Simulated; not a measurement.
# The cost of calculations on SrTiO3

The system is a periodic cell of composition SrTiO3. A run at the HSE06 level (80 atoms, 1×1×1 k mesh) took 2.9 min, on 8 threads of an Arm Neoverse V1. Every run below took under five minutes.

Cell: 80 atoms, space group Pm-3m, edges of 11.134 Å, angles of 60°, 12.20 Å³ per atom. Single points with forces, run with an electronic-structure code. Settings: a 1×1×1 k mesh; no spin polarisation. Hardware for each run: 8 threads of an Arm Neoverse V1.
- PBE (plane waves to 420 eV with PAW (an earlier set)): 5.7 s; gap 1.73 eV
- r²SCAN (plane waves to 500 eV with PAW (an earlier set); also stress): 9.9 s; gap 2.12 eV, pressure −3.3 GPa
- HSE06 (plane waves to 420 eV with PAW (an earlier set); also stress): 2.9 min; gap 3.23 eV, pressure −5.1 GPa

No ratio to PBE is drawn for r²SCAN or HSE06, since the runs differ in settings. The gap is 1.50 eV wider with HSE06 than with PBE.

The HSE06 run was launched with `dft run input.yaml --threads 8 --pin off --max-ram 19783MiB --backend cpu --events-out ev --progress --plain --runs-dir out`.

Each time is the wall time of a single run on a shared host, where other jobs can slow it. The times of the program are those of a development build of December 2026. Gaps are read on the k mesh, which can miss the band edges. Results belong to these settings; their convergence is not shown here.
